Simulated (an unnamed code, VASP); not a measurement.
# TiV2O6 at 2 levels of theory: results, times and hardware

The system is a crystal of composition TiV2O6. A relaxation of cell and atoms at the r²SCAN level (9 atoms, 6×6×3 k mesh) needed 6.3 min in the unnamed code, on 2 threads of an Arm Neoverse N1, building on an earlier run.

Starting cell: 9 atoms, space group C2/m, edges of 3.533, 5.002 and 6.790 Å, angles of 69.7°, 90° and 110.7°, 11.58 Å³ per atom. Relaxation of cell and atoms, run with the unnamed code. Further output: DOS, populations and fields on a grid. Settings: plane waves to 500 eV with PAW; a 6×6×3 k mesh; no spin polarisation; started from an earlier run. r²SCAN took 6.3 min on 2 threads of an Arm Neoverse N1. Result: relaxed volume 10.55 Å³/atom, no gap.

Starting cell: 9 atoms, space group C2/m, edges of 7.177, 7.177 and 4.666 Å, angles of 91.9°, 91.9° and 23.7°, 10.71 Å³ per atom. Relaxation of cell and atoms, run with VASP 6.6.1. Further output: populations. Settings: plane waves to 600 eV with PAW (O, Ti_sv, V_sv); a 6×6×4 k mesh; spin-polarised. PBE result: relaxed volume 10.85 Å³/atom, no gap.

The r²SCAN run was launched with `dft run input.yaml --threads 2 --pin off --max-ram 2560MiB --backend cpu --events-out ev --progress --plain --runs-dir out`.

Times are wall-clock times, each measured once on a host shared with other jobs, which makes it rough. The unnamed code was a development build of December 2026, and later builds may differ in speed. The results hold for the settings shown, and need not be converged.
